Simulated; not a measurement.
# C2H3BZn at 3 levels of theory: results, times and hardware

C2H3BZn (SMILES BC#[C][ZnH]) has 7 atoms, and is taken here as neutral and with spin multiplicity 1. A run at the CCSD(T)/def2-TZVP level (159 basis functions) finished in 1.9 min, on 2 threads of an Arm Neoverse N1. Every run below took under five minutes.

Neighbour distances include: Zn–C 1.90 Å, C–C 1.23 Å, B–C 1.50 Å, Zn–H 1.53 Å. Single points, computed with an electronic-structure code. Hardware for each run: 2 threads of an Arm Neoverse N1.
- PBE0 (def2-TZVPD, 189 functions; also forces): 11 s; energy −1881.82435 hartree, HOMO–LUMO gap 5.20 eV, dipole 1.20 D
- CCSD(T) (def2-TZVP, 159 functions; 8 frozen orbitals): 1.9 min; energy −1880.97222 hartree, correlation energy −1.04068 hartree

No cost ratio is given, since the runs differ in settings.

Another geometry was used too. Neighbour distances include: Zn–C 1.93 Å, C–C 1.22 Å, B–C 1.50 Å, Zn–H 1.50 Å. Single point, run with an electronic-structure code. Settings: def2-SVP (88 functions); no search from other starts. r²SCAN-D4 took 2.6 s on 2 threads of an Arm Neoverse N1. Result: energy −1881.75453 hartree.

The CCSD(T)/def2-TZVP run was launched with `dft run input.yaml --threads 2 --pin off --max-ram 4350MiB --events-out events.jsonl --progress --plain --runs-dir runs`.

Each time is the wall time of a single run on a host shared with other jobs, which makes it rough. The program was a development build of December 2026, and later builds may differ in speed. Unless noted, its times include a search for a lower state from other starts. Results belong to these settings; their convergence is not shown here.
